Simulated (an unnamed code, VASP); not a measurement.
# How long does r²SCAN take for BiSeBr?

The system is a crystal of composition BiSeBr. A relaxation of cell and atoms at the r²SCAN+rVV10 level (6 atoms, 6×6×4 k mesh) needed 42 min in VASP, with 1 MPI rank on an Intel Xeon.

Starting cell: 6 atoms, space group P6_3/mmc, edges of 4.954, 4.954 and 7.116 Å, angles of 90°, 90° and 120°, 25.21 Å³ per atom. Relaxation of cell and atoms, run with VASP 6.6.1. Settings: plane waves to 550 eV with PAW (Bi_d, Br, Se); a 6×6×4 k mesh; no spin polarisation. r²SCAN+rVV10 took 42 min with 1 MPI rank on an Intel Xeon. Result: relaxed volume 25.94 Å³/atom, no gap.

The time of r²SCAN+rVV10 includes a first relaxation with PBE, which took 13 min.

Starting cell: 6 atoms, space group P6_3/mmc, edges of 4.610, 4.610 and 10.679 Å, angles of 90°, 90° and 120°, 32.76 Å³ per atom. Relaxation of cell and atoms, computed with the unnamed code. Further output: fields on a grid. Settings: plane waves to 420 eV with PAW; a 6×6×2 k mesh; no spin polarisation; PBEsol. Result: relaxed volume 25.21 Å³/atom, no gap.

Each step of the r²SCAN+rVV10 run was launched with `mpirun -np 1 vasp_std > vasp.out`.

Each time is the wall time of a single run on a shared host, where other jobs can slow it. The unnamed code was a development build of December 2026. Results belong to these settings; their convergence is not shown here.
